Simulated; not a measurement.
# The cost of calculations on Si2H2OClF

Si2H2OClF (SMILES F[SiH+]O[SiH]Cl) has 7 atoms, and is taken here with a charge of +1 and with spin multiplicity 2. A run at the CCSD(T)/def2-SVP level (92 basis functions) needed 14 s, on 2 threads of an Intel Xeon Platinum 8259CL (Cascade Lake). Every run below took under a minute.

Neighbour distances: Si–Cl 1.98 Å, Si–F 1.61 Å, Si–O 1.57 to 1.74 Å, Si–H 1.47 to 1.49 Å. Single points, computed with an electronic-structure code. Settings: unrestricted. Hardware for each run: 2 threads of an Intel Xeon Platinum 8259CL (Cascade Lake).

| Method | Basis | Energy (hartree) | Correlation energy (hartree) | Wall time | Notes |
| --- | --- | --- | --- | --- | --- |
| MP2 | def2-TZVPP (216 functions) | −1213.68384 | −0.85260 | 20 s | 17 frozen orbitals |
| CCSD(T) | def2-SVP (92 functions) | −1212.92202 | −0.69818 | 14 s | 17 frozen orbitals |

No ratio is drawn from the two times, since the runs differ in settings.

Another geometry was used too. Neighbour distances: Si–Cl 1.93 Å, Si–F 1.59 Å, Si–O 1.58 to 1.66 Å, Si–H 1.43 to 1.44 Å. Single point, run with an electronic-structure code. Settings: def2-SVP (92 functions); unrestricted; no search from other starts. r²SCAN-D4 took 3.3 s on 2 threads of an Intel Xeon Platinum 8259CL (Cascade Lake). Result: energy −1214.64553 hartree.

The CCSD(T)/def2-SVP run was launched with `dft run input.yaml --threads 2 --pin off --max-ram 4350MiB --events-out events.jsonl --progress --plain --runs-dir runs`.

Each time is the wall time of a single run on a shared host, where other jobs can slow it. The program was a development build of December 2026, and later builds may differ in speed. Unless noted, its times include a search for a lower state from other starts. The results hold for the settings shown, and need not be converged.
